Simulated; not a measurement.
# CH3OSi at 6 levels of theory: results, times and hardware

CH3OSi (SMILES [CH+]=[SiH]O) has 6 atoms, and is taken here with a charge of +1 and with spin multiplicity 1. A run at the CCSD(T)/def2-TZVPP level (146 basis functions) took 12 s, on 2 threads of an Arm Neoverse V2. Every run below took under a minute.

Neighbour distances include: Si–O 1.57 Å, Si–C 1.75 Å, Si–H 1.47 Å, O–H 0.96 Å. Single points, run with an electronic-structure code. Settings: def2-TZVPP (146 functions). Each one ran with 2 threads of an Arm Neoverse V2.

| Method | Energy (hartree) | Correlation energy (hartree) | HOMO–LUMO gap (eV) | Wall time | Notes |
| --- | --- | --- | --- | --- | --- |
| PBE-D4 | −403.97871 | – | – | 1.1 s |  |
| r²SCAN-D4 | −404.17160 | – | – | 1.8 s |  |
| B3LYP-D4 | −404.29316 | – | – | 1.6 s |  |
| PBE0-D4 | −404.00878 | – | 2.79 | 1.6 s |  |
| ωB97M-V | −404.20684 | – | – | 11 s |  |
| CCSD(T) | −403.60566 | −0.50618 | – | 12 s | 7 frozen orbitals |

With matching settings and hardware, r²SCAN-D4 took about 1.7 times as long as PBE-D4, ωB97M-V about 10 times and CCSD(T) about 11 times.

The CCSD(T) run was launched with `dft run in.yaml --threads 2 --pin off --events-out ev --progress --plain --max-ram 4352MiB`.

Times are wall-clock times, each measured once on a host shared with other jobs, which makes it rough. The program was a development build of December 2026, and later builds may differ in speed. Unless noted, its times include a search for a lower state from other starts. The results hold for the settings shown, and need not be converged.
